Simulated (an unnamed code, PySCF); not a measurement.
# C4H3Cl: results and run times by method

C4H3Cl (SMILES C#CC(=C)Cl) has 8 atoms, and is taken here as neutral and with spin multiplicity 1. A run at the CCSD(T)/def2-SVP level (89 basis functions) finished in 34 s in PySCF, on 1 thread of an Intel Xeon at 2.7 GHz.

Neighbour distances: C–Cl 1.74 Å, C–C 1.20 to 1.41 Å, C–H 1.05 to 1.08 Å. Single points, computed with PySCF 2.14.0. Each one ran with 1 thread of an Intel Xeon at 2.7 GHz.

| Method | Basis | Energy (hartree) | Correlation energy (hartree) | HOMO–LUMO gap (eV) | Dipole (D) | Wall time | Notes |
| --- | --- | --- | --- | --- | --- | --- | --- |
| HF | def2-SVP (89 functions) | −612.35916 | – | 12.29 | 1.66 | 6.3 s | also forces |
| B3LYP | 6-31G* (85 functions) | −614.32538 | – | 5.78 | 1.56 | 32 s | Cartesian functions; also forces |
| PBE0 | def2-SVP (89 functions) | −613.72855 | – | 6.13 | 1.37 | 31 s | also forces |
| CCSD(T) | def2-SVP (89 functions) | −613.06785 | −0.70869 | – | – | 34 s | 9 frozen orbitals |

With matching settings and hardware, PBE0/def2-SVP took about 4.9 times as long as HF/def2-SVP. No ratio to HF/def2-SVP is drawn for B3LYP/6-31G* or CCSD(T)/def2-SVP, since the runs differ in settings.

Neighbour distances: C–Cl 1.74 Å, C–C 1.20 to 1.41 Å, C–H 1.05 to 1.08 Å. Single point, run with the unnamed code. Settings: def2-SVP (89 functions); no search from other starts. r²SCAN-D4 result: energy −613.94457 hartree, HOMO–LUMO gap 4.46 eV.

The CCSD(T)/def2-SVP run was launched with `OMP_NUM_THREADS=1 python job.py`.

Times are wall-clock times, each measured once on a shared host, where other jobs can slow it. Results belong to these settings; their convergence is not shown here.
